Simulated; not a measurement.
# What HF and r²SCAN cost for CH4FNO3

CH4FNO3 (SMILES [O-][NH2+]C(O)(O)F) has 10 atoms, and is taken here as neutral and with spin multiplicity 1. A run at the r²SCAN-D4/def2-SVP level (104 basis functions) finished in 1.8 s, on 2 threads of an Arm Neoverse V2. Every run below took under ten seconds.

Neighbour distances include: C–F 1.34 Å, N–O 1.35 Å, C–O 1.34 Å, C–N 1.54 Å. Single points, computed with an electronic-structure code. Each one ran with 2 threads of an Arm Neoverse V2.

| Method | Basis | Energy (hartree) | Wall time | Notes |
| --- | --- | --- | --- | --- |
| r²SCAN-D4 | def2-SVP (104 functions) | −420.18596 | 1.8 s | no search from other starts |
| HF | STO-3G (34 functions) | −412.88811 | 0.14 s |  |

No ratio is drawn from the two times, since the runs differ in settings.

The r²SCAN-D4/def2-SVP run was launched with `dft run input.yaml --threads 2 --pin off --max-ram 4350MiB --events-out events.jsonl --progress --plain --runs-dir runs`.

Each time is the wall time of a single run on a host shared with other jobs, which makes it rough. The times of the program are those of a development build of December 2026. Unless noted, its times include a search for a lower state from other starts. Results belong to these settings; their convergence is not shown here.
